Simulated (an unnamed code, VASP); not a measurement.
# CsCaF3: PBEsol and r²SCAN

The system is a crystal of composition CsCaF3. A relaxation of cell and atoms at the r²SCAN+rVV10 level (10 atoms, 6×6×4 k mesh) needed 84 s in the unnamed code, on 4 threads of an Intel Xeon Platinum 8488C (Sapphire Rapids).

Starting cell: 10 atoms, space group Cmcm, edges of 6.415, 6.415 and 8.574 Å, angles of 90°, 90° and 147.9°, 18.76 Å³ per atom. Relaxation of cell and atoms, run with the unnamed code. Settings: plane waves to 500 eV with PAW; a 6×6×4 k mesh; no spin polarisation. r²SCAN+rVV10 took 84 s on 4 threads of an Intel Xeon Platinum 8488C (Sapphire Rapids). Result: relaxed volume 18.74 Å³/atom, gap 7.52 eV.

The cell is the same as at the start above. Single point with forces and stress, run with VASP 6.6.1. Settings: plane waves to 600 eV with PAW (Ca_sv, Cs_sv, F); a 6×6×4 k mesh; no spin polarisation; PBEsol. Result: gap 6.69 eV, pressure 0.1 GPa, largest force 0.036 eV/Å.

The r²SCAN+rVV10 run was launched with `dft run input.yaml --threads 4 --pin off --max-ram 4608MiB --backend cpu --events-out ev --progress --plain --runs-dir out`.

Times are wall-clock times, each measured once on a shared host, where other jobs can slow it. The unnamed code was a development build of December 2026, and later builds may differ in speed. Gaps are read on the k mesh, which can miss the band edges. The results hold for the settings shown, and need not be converged.
